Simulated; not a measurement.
# ZnSe: results and run times by method

The system is a periodic cell of composition ZnSe. A run at the HSE06 level (64 atoms, 1×1×1 shifted k mesh) needed 1.8 min, on one NVIDIA GB300 GPU and 8 threads of an Arm Neoverse V2. Every run below took under five minutes.

Cell: 64 atoms, space group F-43m, edges of 11.267 Å, angles of 90°, 22.35 Å³ per atom. Single points with forces, populations and analysis of states, computed with an electronic-structure code. Settings: no spin polarisation.
- LDA (plane waves to 420 eV with PAW; 1×1×1 shifted mesh; symmetry off): 37 s on one NVIDIA H100 GPU and 2 threads of an AMD EPYC 7R13 (Zen 3); gap 2.30 eV, largest force 0.029 eV/Å
- PBE (plane waves to 420 eV with PAW; 1×1×1 shifted mesh; symmetry off): 34 s on one NVIDIA H100 GPU and 2 threads of an AMD EPYC 7R13 (Zen 3); gap 2.49 eV, largest force 0.029 eV/Å
- r²SCAN (plane waves to 500 eV with PAW; 1×1×1 mesh): 9.2 s on one NVIDIA GB300 GPU and 8 threads of an Arm Neoverse V2; gap 1.93 eV, largest force 0.000 eV/Å
- HSE06 (plane waves to 420 eV with PAW; 1×1×1 shifted mesh; symmetry off): 1.8 min on one NVIDIA GB300 GPU and 8 threads of an Arm Neoverse V2; gap 3.62 eV, largest force 0.022 eV/Å
- PBE0 (plane waves to 420 eV with PAW; 1×1×1 shifted mesh; symmetry off): 3.0 min on one NVIDIA H100 GPU and 2 threads of an AMD EPYC 7R13 (Zen 3); gap 4.29 eV, largest force 0.021 eV/Å

No ratio to PBE is drawn for r²SCAN, HSE06 or PBE0, because of different hardware or settings or a GPU on a shared host. The gap is 1.13 eV wider with HSE06 than with PBE.

The PBE0 run was launched with `dft run in.yaml --threads 2 --pin off --max-ram 20900MiB --runs-dir r --events-out ev --progress --plain --backend cuda --devices 0, --max-vram 18GiB`.

Times are wall-clock times, each measured once on a shared host, where other jobs can slow it. Other jobs may have used the GPU too. The program was a development build of December 2026, and later builds may differ in speed. Gaps are read on the k mesh, which can miss the band edges. Results belong to these settings; their convergence is not shown here.
